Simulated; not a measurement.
# The cost of calculations on Au12Si12

The system is an interface cell of composition Au12Si12. A run at the HSE06 level (24 atoms, 4×4×1 k mesh) needed 2.6 min, on 8 threads of an Arm Neoverse V1, building on an earlier run.

Cell: 24 atoms, edges of 3.840, 3.840 and 29.968 Å, angles of 90°. Single points, computed with an electronic-structure code. Settings: plane waves to 420 eV with PAW; no spin polarisation.
- LDA (8×8×1 mesh): 24 s on 4 threads of an Intel Xeon Platinum 8259CL (Cascade Lake); no gap
- PBE (8×8×1 mesh): 20 s on 4 threads of an Intel Xeon Platinum 8259CL (Cascade Lake); no gap
- HSE06 (4×4×1 mesh; started from an earlier run): 2.6 min on 8 threads of an Arm Neoverse V1; no gap

No ratio to PBE is drawn for HSE06, since the runs differ in hardware and settings.

The HSE06 run was launched with `dft run input.yaml --threads 8 --pin off --max-ram 23552MiB --backend cpu --events-out ev --progress --plain --runs-dir out`.

Times are wall-clock times, each measured once on a host shared with other jobs, which makes it rough. The times of the program are those of a development build of December 2026. The results hold for the settings shown, and need not be converged.
